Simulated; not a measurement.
# What PBE and PBE0 cost for C6H18N3STa

C6H18N3STa has 29 atoms, and is taken here as neutral and with spin multiplicity 3, which need not be its ground state. A run at the PBE0-D4/def2-TZVP level (464 basis functions) needed 15 s, on one NVIDIA H100 GPU and 2 threads of an AMD EPYC 7R13 (Zen 3). Every run below took under a minute.

Neighbour distances include: Ta–S 2.21 Å, Ta–N 2.00 Å, Ta–C 3.02 to 3.03 Å, C–N 1.45 to 1.46 Å. Single points, computed with an electronic-structure code. Settings: def2-TZVP (464 functions); unrestricted; no search from other starts; density fitting; core potential. Each run used one NVIDIA H100 GPU and 2 threads of an AMD EPYC 7R13 (Zen 3).

| Method | Energy (hartree) | Wall time | Notes |
| --- | --- | --- | --- |
| PBE-D4 | −858.47429 | 15 s | started from an earlier run |
| r²SCAN-D4 | −858.88615 | 17 s | started from an earlier run |
| PBE0-D4 | −858.48904 | 15 s |  |

No ratio to PBE-D4 is drawn for r²SCAN-D4 or PBE0-D4, because of different settings or a start from an earlier run.

The PBE0-D4 run was launched with `dft run in.yaml --threads 2 --pin off --events-out ev --progress --plain --max-ram 32768MiB --backend cuda --devices 0, --max-vram 18GiB`.

Times are wall-clock times, each measured once on a host shared with other jobs, which makes it rough. Other jobs may have used the GPU too. The program was a development build of December 2026, and later builds may differ in speed. Results belong to these settings; their convergence is not shown here.
